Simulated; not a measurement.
# How long does r²SCAN take for AlSi2NH3Cl?

AlSi2NH3Cl has 8 atoms, and is taken here as neutral and with spin multiplicity 1. A run at the r²SCAN-D4/def2-SVP level (101 basis functions) took 1.5 s, on 2 threads of an Intel Xeon Platinum 8375C (Ice Lake). Every run below took under ten seconds.

Neighbour distances: Si–Cl 2.04 Å, Al–Si 2.53 to 2.80 Å, Si–N 1.63 to 1.70 Å, Al–H 1.56 to 1.60 Å. Single points, run with an electronic-structure code. Each one ran with 2 threads of an Intel Xeon Platinum 8375C (Ice Lake).

| Method | Basis | Energy (hartree) | HOMO–LUMO gap (eV) | Wall time | Notes |
| --- | --- | --- | --- | --- | --- |
| r²SCAN-D4 | def2-SVP (101 functions) | −1337.56847 | 2.40 | 1.5 s | no search from other starts |
| HF | STO-3G (44 functions) | −1320.23447 | – | 0.24 s |  |

No ratio is drawn from the two times, since the runs differ in settings.

The r²SCAN-D4/def2-SVP run was launched with `dft run input.yaml --threads 2 --pin off --max-ram 4350MiB --events-out events.jsonl --progress --plain --runs-dir runs`.

Times are wall-clock times, each measured once on a shared host, where other jobs can slow it. The times of the program are those of a development build of December 2026. Unless noted, its times include a search for a lower state from other starts. The results hold for the settings shown, and need not be converged.
